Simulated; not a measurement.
# Timings for AgSiNO: HF and r²SCAN

AgSiNO (SMILES O=[Si]=[N][Ag]) has 4 atoms, and is taken here as neutral and with spin multiplicity 1. A run at the r²SCAN-D4/def2-SVP level (77 basis functions) needed 3.9 s, on 1 thread of an Intel Xeon at 2.5 GHz (Skylake/Cascade Lake).

Neighbour distances: Ag–N 2.04 Å, Si–O 1.50 Å, Si–N 1.60 Å. Single points, computed with an electronic-structure code. Hardware for each run: 1 thread of an Intel Xeon at 2.5 GHz (Skylake/Cascade Lake).
- r²SCAN-D4 (def2-SVP, 77 functions; no search from other starts; core potential): 3.9 s; energy −566.14245 hartree
- HF (STO-3G, 46 functions): 2.4 s; energy −5559.56026 hartree

No cost ratio is given, since the runs differ in settings.

The r²SCAN-D4/def2-SVP run was launched with `dft run input.yaml --threads 1 --pin off --max-ram 2610MiB --events-out events.jsonl --progress --plain --runs-dir runs`.

Times are wall-clock times, each measured once on a host shared with other jobs, which makes it rough. The program was a development build of December 2026, and later builds may differ in speed. Unless noted, its times include a search for a lower state from other starts. The results hold for the settings shown, and need not be converged.
